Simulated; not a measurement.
# What r²SCAN and B3LYP cost for Be7O7

Be7O7 has 14 atoms, and is taken here as neutral and with spin multiplicity 1. A geometry optimisation at the B3LYP-D4/def2-SVP level (161 basis functions) took 47 s, on 4 threads of an Intel Xeon Platinum 8581C (Emerald Rapids). Every run below took under five minutes.

Neighbour distances at the start: Be–O 1.40 to 1.79 Å, Be–Be 2.27 to 2.35 Å. Geometry optimisations, computed with an electronic-structure code. Settings: def2-SVP (161 functions); no search from other starts.

| Method | Energy (hartree) | HOMO–LUMO gap (eV) | Dipole (D) | Wall time | Hardware |
| --- | --- | --- | --- | --- | --- |
| r²SCAN-D4 | −629.75314 | 2.23 | 11.29 | 1.7 min | 4 threads, Arm Neoverse V1 |
| B3LYP-D4 | −630.15831 | 3.27 | 11.42 | 47 s | 4 threads, Intel Xeon Platinum 8581C (Emerald Rapids) |

No ratio is drawn from the two times, since the runs differ in hardware.

The B3LYP-D4 run was launched with `dft run in.yaml --threads 4 --pin off --events-out ev --progress --plain --max-ram 4787MiB`.

Times are wall-clock times, each measured once on a host shared with other jobs, which makes it rough. The times of the program are those of a development build of December 2026. Results belong to these settings; their convergence is not shown here.
